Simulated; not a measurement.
Timings for In32AsO46: PBEsol and HSE06

The system is a supercell of composition In32AsO46 with a charge of −1 per cell. A run at the HSE06 level (79 atoms, 1×1×1 shifted k mesh) took 27 s, on one NVIDIA GB200 GPU and 8 threads of an Arm Neoverse V2. Every run below took under a minute.

Cell: 79 atoms, edges of 10.161 Å, angles of 90°, 13.28 Å³ per atom. Single point with forces, populations and analysis of states, run with an electronic-structure code. Settings: plane waves to 420 eV with PAW; a 1×1×1 shifted k mesh; no spin polarisation; symmetry off. HSE06 took 27 s on one NVIDIA GB200 GPU and 8 threads of an Arm Neoverse V2. Result: gap 1.14 eV, largest force 0.232 eV/Å.

At one k point in this cell, the results of HSE06 may be off.

Starting cell: 79 atoms, edges of 10.161 Å, angles of 90°, 13.28 Å³ per atom. Its atoms' positions may differ from those above. Relaxation of the atoms, run with an electronic-structure code. Further output: populations. Settings: plane waves to 420 eV with PAW; a 1×1×1 shifted k mesh; no spin polarisation; symmetry off. PBEsol took 6.3 s on one NVIDIA GB200 GPU and 8 threads of an Arm Neoverse V2. Result: gap 0.90 eV.

The HSE06 run was launched with:
    dft run in.yaml --threads 8 --pin off --max-ram 118750MiB --runs-dir r --events-out ev --progress --plain --backend cuda --devices 0, --max-vram 170GiB

Times are wall-clock times, each measured once on a host shared with other jobs, which makes it rough. Other jobs may have used the GPU too. The times of the program are those of a development build of December 2026. Gaps lie between the cell's highest filled and lowest empty level on the k mesh. Results belong to these settings; their convergence is not shown here.
